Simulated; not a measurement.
# CH2B at 2 levels of theory: results, times and hardware

CH2B (SMILES [BH2-]=[C]) has 4 atoms, and is taken here with a charge of −1 and with spin multiplicity 1. A run at the r²SCAN-D4/def2-SVPD level (56 basis functions) finished in 1.7 s, on 1 thread of an AMD EPYC (Zen 3). Every run below took under ten seconds.

Neighbour distances: B–C 1.45 Å, B–H 1.24 Å. Single points, computed with an electronic-structure code. Hardware for each run: 1 thread of an AMD EPYC (Zen 3).

| Method | Basis | Energy (hartree) | Wall time | Notes |
| --- | --- | --- | --- | --- |
| r²SCAN-D4 | def2-SVPD (56 functions) | −63.91854 | 1.7 s | no search from other starts |
| HF | STO-3G (12 functions) | −62.58552 | 0.21 s |  |

No cost ratio is given, since the runs differ in settings.

The r²SCAN-D4/def2-SVPD run was launched with `dft run input.yaml --threads 1 --pin off --max-ram 2610MiB --events-out events.jsonl --progress --plain --runs-dir runs`.

Each time is the wall time of a single run on a host shared with other jobs, which makes it rough. The program was a development build of December 2026, and later builds may differ in speed. Unless noted, its times include a search for a lower state from other starts. The results hold for the settings shown, and need not be converged.
